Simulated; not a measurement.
# The cost of calculations on Mo2B2

Mo2B2 has 4 atoms, and is taken here as neutral and with spin multiplicity 1. A run at the CCSD(T)/def2-TZVPP level (174 basis functions) needed 25 s, on 4 threads of an Arm Neoverse V1, building on an earlier run. Every run below took under a minute.

Neighbour distances: Mo–Mo 2.23 Å, Mo–B 1.98 Å. Single points, run with an electronic-structure code. Settings: no search from other starts. Hardware for each run: 4 threads of an Arm Neoverse V1.

| Method | Basis | Energy (hartree) | Correlation energy (hartree) | HOMO–LUMO gap (eV) | Dipole (D) | Wall time | Notes |
| --- | --- | --- | --- | --- | --- | --- | --- |
| LDA | def2-TZVP (142 functions) | −185.19961 | – | 1.39 | – | 0.80 s | core potential; started from an earlier run |
| PBE-D4 | def2-TZVP (142 functions) | −185.96746 | – | 1.49 | – | 1.4 s | core potential; started from an earlier run |
| r²SCAN-D4 | def2-TZVP (142 functions) | −185.99176 | – | 1.79 | 2.75 | 3.7 s | core potential; started from an earlier run; also forces |
| HF | STO-3G (64 functions) | −7920.20068 | – | 8.58 | – | 1.0 s |  |
| CAM-B3LYP-D4 | def2-TZVP (142 functions) | −185.75778 | – | 4.99 | – | 2.1 s | core potential; started from an earlier run |
| LC-ωPBE | def2-TZVP (142 functions) | −185.81359 | – | 7.00 | – | 2.9 s | core potential; started from an earlier run |
| PBE0-D4 | def2-TZVP (142 functions) | −185.84576 | – | 3.08 | – | 1.9 s | core potential; started from an earlier run |
| PBE-QIDH | def2-TZVP (142 functions) | −185.71418 | – | – | – | 3.9 s | 2 frozen orbitals; core potential; started from an earlier run |
| MP2 | def2-TZVP (142 functions) | −185.46900 | −1.38104 | – | – | 3.4 s | 2 frozen orbitals; core potential; started from an earlier run |
| RPA@PBE | def2-TZVP (142 functions) | −185.65464 | −1.62067 | – | – | 3.0 s | 2 frozen orbitals; core potential; started from an earlier run |
| CCSD(T) | def2-TZVPP (174 functions) | −185.49801 | −1.40434 | – | – | 25 s | 2 frozen orbitals; core potential; started from an earlier run |

No ratio to PBE-D4/def2-TZVP is drawn for the higher levels, because of different settings or a start from an earlier run. The T1 diagnostic reaches 0.049, so coupled cluster is less dependable here than usual.

The CCSD(T)/def2-TZVPP run was launched with `dft run in.yaml --threads 4 --pin off --events-out ev --progress --plain --max-ram 3916MiB`.

Times are wall-clock times, each measured once on a host shared with other jobs, which makes it rough. The times of the program are those of a development build of December 2026. Results belong to these settings; their convergence is not shown here.
